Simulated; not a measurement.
# How long does HSE06 take for Ga15As15Cl?

The system is a supercell of composition Ga15As15Cl. A run at the HSE06 level (31 atoms, 1×1×1 shifted k mesh) took 2.6 min, on 8 threads of an Intel Xeon 6975P-C (Granite Rapids), building on an earlier run.

Cell: 31 atoms, edges of 9.812 Å, angles of 109.5°, 23.46 Å³ per atom. Single points with forces, run with an electronic-structure code. Settings: a 1×1×1 shifted k mesh; spin-polarised; total moment held. Each one ran with 8 threads of an Intel Xeon 6975P-C (Granite Rapids).

| Method | Basis | Gap (eV) | Largest force (eV/Å) | Net moment (μB) | Wall time | Notes |
| --- | --- | --- | --- | --- | --- | --- |
| PBE | PAW (an earlier set), 550 eV | 0.13 | 0.010 | 1.00 | 12 s |  |
| r²SCAN | PAW (an earlier set), 500 eV | 0.23 | 0.370 | 1.00 | 16 s |  |
| HSE06 | PAW (an earlier set), 420 eV | – | 0.279 | – | 2.6 min | started from an earlier run; also populations, field gradients and analysis of states |

No ratio to PBE is drawn for r²SCAN or HSE06, since the runs differ in settings. At one k point in this cell, the results of HSE06 may be off.

The HSE06 run was launched with `dft run input.yaml --threads 8 --pin off --max-ram 18841MiB --backend cpu --events-out ev --progress --plain --runs-dir out`.

Times are wall-clock times, each measured once on a host shared with other jobs, which makes it rough. The program was a development build of December 2026, and later builds may differ in speed. With spin, its times can include a search for a lower state. Gaps lie between the cell's highest filled and lowest empty level on the k mesh. The 1×1×1 mesh is coarse, and a denser one would cost more. Results belong to these settings; their convergence is not shown here.
